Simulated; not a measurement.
# The cost of calculations on C8H21AlSe

C8H21AlSe has 31 atoms, and is taken here with a charge of +1 and with spin multiplicity 2. A run at the PBE0-D4/def2-SVP level (267 basis functions) took 74 s, on 4 threads of an AMD EPYC. Every run below took under five minutes.

Neighbour distances include: Al–Se 2.64 Å, C–Se 1.96 Å, Al–C 2.00 to 2.01 Å, C–C 1.54 Å. Single points, computed with an electronic-structure code. Settings: def2-SVP (267 functions); unrestricted; no search from other starts. Each run used 4 threads of an AMD EPYC.

| Method | Energy (hartree) | Wall time | Notes |
| --- | --- | --- | --- |
| PBE-D4 | −2959.67419 | 32 s | started from an earlier run |
| BHLYP-D4 | −2960.38902 | 94 s | started from an earlier run |
| PBE0-D4 | −2959.83151 | 74 s |  |

No ratio to PBE-D4 is drawn for BHLYP-D4 or PBE0-D4, because of different settings or a start from an earlier run.

The PBE0-D4 run was launched with `dft run in.yaml --threads 4 --pin off --events-out ev --progress --plain --max-ram 6963MiB`.

Each time is the wall time of a single run on a host shared with other jobs, which makes it rough. The times of the program are those of a development build of December 2026. Results belong to these settings; their convergence is not shown here.
